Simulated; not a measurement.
The cost of calculations on Ga4Bi3Sb

The system is a crystal of composition Ga4Bi3Sb. A run at the HSE06 level (8 atoms, 4×4×4 k mesh) finished in 2.9 min, on one NVIDIA H100 GPU and 2 threads of an AMD EPYC 7R13 (Zen 3).

Cell: 8 atoms, space group I-42m, edges of 7.714 Å, angles of 131.8°, 131.8° and 70.5°, 31.21 Å³ per atom. Single points with forces, stress and bands on a path, run with an electronic-structure code. Settings: no spin polarisation.

Method  Basis        k mesh  Gap (eV)  Pressure (GPa)  Largest force (eV/Å)  Wall time  Hardware
PBE     PAW, 420 eV  6×6×6   none      1.8             0.012                 47 s       2 threads, AMD EPYC 7R13 (Zen 3)
r²SCAN  PAW, 500 eV  6×6×6   none      0.0             0.000                 42 s       2 threads, AMD EPYC 7R13 (Zen 3)
HSE06   PAW, 420 eV  4×4×4   none      0.1             0.024                 2.9 min    1 × NVIDIA H100 + 2 threads, AMD EPYC 7R13 (Zen 3)

No ratio to PBE is drawn for r²SCAN or HSE06, since the runs differ in hardware or settings.

Starting cell: 8 atoms, space group I-42m, edges of 7.832 Å, angles of 131.9°, 131.9° and 70.4°, 32.62 Å³ per atom. Relaxation of cell and atoms, computed with an electronic-structure code. Settings: plane waves to 500 eV with PAW; a 6×6×6 k mesh; no spin polarisation. r²SCAN took 3.0 min on 2 threads of an AMD EPYC 7R13 (Zen 3). Result: relaxed volume 31.21 Å³/atom, no gap.

The r²SCAN (relaxation) run was launched with:
    dft run input.yaml --threads 2 --pin off --max-ram 29491MiB --backend cpu --events-out ev --progress --plain --runs-dir out

Times are wall-clock times, each measured once on a host shared with other jobs, which makes it rough. Other jobs may have used the GPU too. The program was a development build of December 2026, and later builds may differ in speed. Results belong to these settings; their convergence is not shown here.
